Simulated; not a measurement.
# PtCl: results and run times by method

PtCl has 2 atoms, and is taken here with a charge of +1 and with spin multiplicity 1. A run at the CCSDT(Q)/def2-SVP level (50 basis functions) finished in 28 s, on 1 thread of an Arm Neoverse V1. Every run below took under five minutes.

Neighbour distances: Pt–Cl 2.13 Å. Single points, computed with an electronic-structure code. Settings: def2-SVP (50 functions); core potential. Each one ran with 1 thread of an Arm Neoverse V1.

| Method | Energy (hartree) | Correlation energy (hartree) | Wall time | Notes |
| --- | --- | --- | --- | --- |
| PBE | −578.86222 | – | 34 s | unrestricted |
| B97M-V | −578.86851 | – | 2.3 min | unrestricted |
| r²SCAN | −579.02401 | – | 69 s | unrestricted; also forces |
| HF | −577.43827 | – | 7.0 s | unrestricted |
| B3LYP | −579.05966 | – | 29 s | unrestricted |
| r²SCANh | −578.99612 | – | 60 s | unrestricted |
| ωB97M-V | −578.88962 | – | 98 s | unrestricted; also forces |
| B2PLYP | −578.61365 | – | 29 s | 9 frozen orbitals; unrestricted |
| MP2 | −577.84181 | −0.42356 | 2.0 s | no frozen orbitals |
| RPA@PBE | −577.93095 | −0.54245 | 44 s | 9 frozen orbitals; unrestricted |
| CCSD(T) | −577.77887 | −0.36061 | 5.5 s | 9 frozen orbitals; also forces |
| CCSDT(Q) | −577.78247 | −0.36421 | 28 s | 9 frozen orbitals |

At the same numerical settings on the same kind of machine, CCSDT(Q) took about 14 times as long as MP2. No ratio to MP2 is drawn for RPA@PBE or CCSD(T), since the runs differ in settings. ⟨S²⟩ of the unrestricted determinant reaches 1.02, against 0.00 for a pure spin state. CCSDT(Q) lies 3.60 millihartree below CCSD(T).

The CCSDT(Q) run was launched with `dft run in.yaml --threads 1 --pin off --events-out ev --progress --plain --max-ram 2393MiB`.

Times are wall-clock times, each measured once on a shared host, where other jobs can slow it. The program was a development build of December 2026, and later builds may differ in speed. Unless noted, its times include a search for a lower state from other starts. The results hold for the settings shown, and need not be converged.
